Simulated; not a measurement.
# Timings for LuY2: PBE and r²SCAN

The system is a crystal of composition LuY2. A run at the r²SCAN level (12 atoms, 12×12×1 k mesh) took 95 s, on 1 thread of an Intel Xeon Platinum 8488C (Sapphire Rapids). Every run below took under five minutes.

Cell: 12 atoms, space group P-3m1, edges of 3.605, 3.605 and 33.647 Å, angles of 90°, 90° and 120°, 31.56 Å³ per atom. Single points with forces and stress, run with an electronic-structure code. Settings: no spin polarisation. Each run used 1 thread of an Intel Xeon Platinum 8488C (Sapphire Rapids).

| Method | Basis | k mesh | Gap (eV) | Pressure (GPa) | Largest force (eV/Å) | Wall time |
| --- | --- | --- | --- | --- | --- | --- |
| PBE | PAW, 420 eV | 6×6×1 | none | 0.0 | 0.019 | 19 s |
| r²SCAN | PAW, 500 eV | 12×12×1 | none | 0.5 | 0.031 | 95 s |

No ratio is drawn from the two times, since the runs differ in settings.

The r²SCAN run was launched with `dft run input.yaml --threads 1 --pin off --max-ram 2560MiB --backend cpu --events-out ev --progress --plain --runs-dir out`.

Times are wall-clock times, each measured once on a shared host, where other jobs can slow it. The times of the program are those of a development build of December 2026. Results belong to these settings; their convergence is not shown here.
